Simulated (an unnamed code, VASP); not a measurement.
How long does PBE0 take for Sb2AsS2?

The system is a crystal of composition Sb2AsS2. A run at the PBE0 level (10 atoms, 4×4×2 k mesh) needed 75 min in VASP, with 4 MPI ranks on an Intel Xeon Platinum 8259CL (Cascade Lake).

Starting cell: 10 atoms, space group C2/m, edges of 5.657, 5.657 and 12.336 Å, angles of 66.4°, 66.4° and 40.4°, 23.16 Å³ per atom. Relaxations of cell and atoms, run with the unnamed code. Settings: a 6×6×2 k mesh; no spin polarisation. Hardware for each run: 4 threads of an Intel Xeon Platinum 8488C (Sapphire Rapids).

Method  Basis        Relaxed volume (Å³/atom)  Gap (eV)
PBE     PAW, 420 eV  25.68                     0.23
PBEsol  PAW, 420 eV  23.25                     none
r²SCAN  PAW, 500 eV  25.53                     0.50

No ratio to PBE is drawn for r²SCAN, since the runs differ in settings.

Another cell: 10 atoms, space group C2/m, edges of 5.894, 5.894 and 12.951 Å, angles of 114.6°, 114.6° and 39.3°, 25.53 Å³ per atom. Single points with forces and stress, run with VASP 6.6.1. Settings: plane waves to 520 eV with PAW (As, S, Sb); no spin polarisation.

Method  k mesh  Gap (eV)  Pressure (GPa)  Largest force (eV/Å)  Wall time  Hardware                                                Notes
r²SCAN  6×6×2   0.47      0.0             0.056                 10 min     1 MPI rank, Intel Xeon 6975P-C (Granite Rapids)
PBE0    4×4×2   1.41      −1.6            0.289                 75 min     4 MPI ranks, Intel Xeon Platinum 8259CL (Cascade Lake)  PRECFOCK = Fast

No cost ratio is given, since the runs differ in hardware and settings. The times of r²SCAN and PBE0 include a first step with PBE, which took 2.4 min and 2.4 min.

Each step of the PBE0 run was launched with:
    mpirun -np 4 vasp_std > vasp.out

Times are wall-clock times, each measured once on a shared host, where other jobs can slow it. The unnamed code was a development build of December 2026. Gaps are read on the k mesh, which can miss the band edges. The results hold for the settings shown, and need not be converged.
